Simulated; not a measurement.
# How long does HSE06 take for SrSi11O23?

The system is a supercell of composition SrSi11O23 with a charge of −1 per cell. A run at the HSE06 level (35 atoms, 1×1×1 shifted k mesh) needed 64 s, on 8 threads of an Arm Neoverse V1, building on an earlier run. Every run below took under five minutes.

Cell: 35 atoms, edges of 7.454, 7.454 and 10.042 Å, angles of 70.3°, 70.3° and 71.4°, 13.75 Å³ per atom. Single points with forces, computed with an electronic-structure code. Settings: a 1×1×1 shifted k mesh; spin-polarised; total moment held. Each one ran with 8 threads of an Arm Neoverse V1.
- LDA (plane waves to 420 eV with PAW (an earlier set)): 6.1 s; gap 1.23 eV, largest force 0.451 eV/Å, net moment 1.00 μB
- PBE (plane waves to 550 eV with PAW (an earlier set)): 9.0 s; gap 1.81 eV, largest force 0.021 eV/Å, net moment 1.00 μB
- r²SCAN (plane waves to 500 eV with PAW (an earlier set)): 14 s; gap 2.61 eV, largest force 0.593 eV/Å, net moment 1.00 μB
- HSE06 (plane waves to 420 eV with PAW (an earlier set); started from an earlier run; also populations, field gradients and analysis of states): 64 s; gap 3.25 eV, largest force 0.722 eV/Å, net moment 1.00 μB

No ratio to PBE is drawn for r²SCAN or HSE06, since the runs differ in settings. From LDA to HSE06 the gap goes from 1.23 to 3.25 eV.

The HSE06 run was launched with `dft run input.yaml --threads 8 --pin off --max-ram 19783MiB --backend cpu --events-out ev --progress --plain --runs-dir out`.

Each time is the wall time of a single run on a shared host, where other jobs can slow it. The times of the program are those of a development build of December 2026. With spin, its times can include a search for a lower state. Gaps lie between the cell's highest filled and lowest empty level on the k mesh. The 1×1×1 mesh is coarse, and a denser one would cost more. Results belong to these settings; their convergence is not shown here.
